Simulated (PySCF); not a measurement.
# Timings for C6H4ClF: KT3, PBE0 and more

C6H4ClF (SMILES Fc1cccc(Cl)c1) has 12 atoms, and is taken here as neutral and with spin multiplicity 1. An NMR calculation at the PBE0/pcSseg-2 level (351 basis functions) took 2.7 min in PySCF, on 2 threads of an Intel Xeon at 2.5 GHz.

Neighbour distances: C–Cl 1.73 Å, C–F 1.34 Å, C–C 1.38 to 1.39 Å, C–H 1.08 Å. NMR calculations, run with PySCF 2.14.0 (with in-house routines). Settings: pcSseg-2 (351 functions); density fitting. Hardware for each run: 2 threads of an Intel Xeon at 2.5 GHz.

| Method | Mean C shielding (ppm) | Mean H shielding (ppm) | HOMO–LUMO gap (eV) | Wall time | Notes |
| --- | --- | --- | --- | --- | --- |
| KT3 | 52.9 | 24.55 | 4.62 | 2.5 min |  |
| B97-2 | 46.7 | 24.34 | 6.20 | 1.7 min |  |
| PBE0 | 44.6 | 24.16 | 6.47 | 2.7 min | also field gradients |
| ωB97X-D | 43.1 | 24.24 | 9.96 | 2.3 min |  |

At the same numerical settings on the same kind of machine, ωB97X-D took about 0.90 times as long as KT3. A ratio under one can come from fewer iterations or a quieter host. No ratio to KT3 is drawn for PBE0, since the runs differ in settings.

Times are wall-clock times, each measured once on a shared host, where other jobs can slow it. Results belong to these settings; their convergence is not shown here.
